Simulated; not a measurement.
# What HF and r²SCAN cost for C3H2MgO

C3H2MgO has 7 atoms, and is taken here as neutral and with spin multiplicity 1. A run at the r²SCAN-D4/def2-SVP level (84 basis functions) needed 1.5 s, on 1 thread of an Intel Xeon Platinum 8488C (Sapphire Rapids).

Neighbour distances include: Mg–O 1.98 Å, Mg–C 2.04 Å, C–O 1.27 Å, C–C 1.21 to 1.41 Å. Single points, run with an electronic-structure code. Each run used 1 thread of an Intel Xeon Platinum 8488C (Sapphire Rapids).
- r²SCAN-D4 (def2-SVP, 84 functions; no search from other starts): 1.5 s; energy −390.35729 hartree
- HF (STO-3G, 31 functions): 0.16 s; energy −384.20037 hartree

No ratio is drawn from the two times, since the runs differ in settings.

The r²SCAN-D4/def2-SVP run was launched with `dft run input.yaml --threads 1 --pin off --max-ram 2610MiB --events-out events.jsonl --progress --plain --runs-dir runs`.

Each time is the wall time of a single run on a host shared with other jobs, which makes it rough. The program was a development build of December 2026, and later builds may differ in speed. Unless noted, its times include a search for a lower state from other starts. The results hold for the settings shown, and need not be converged.
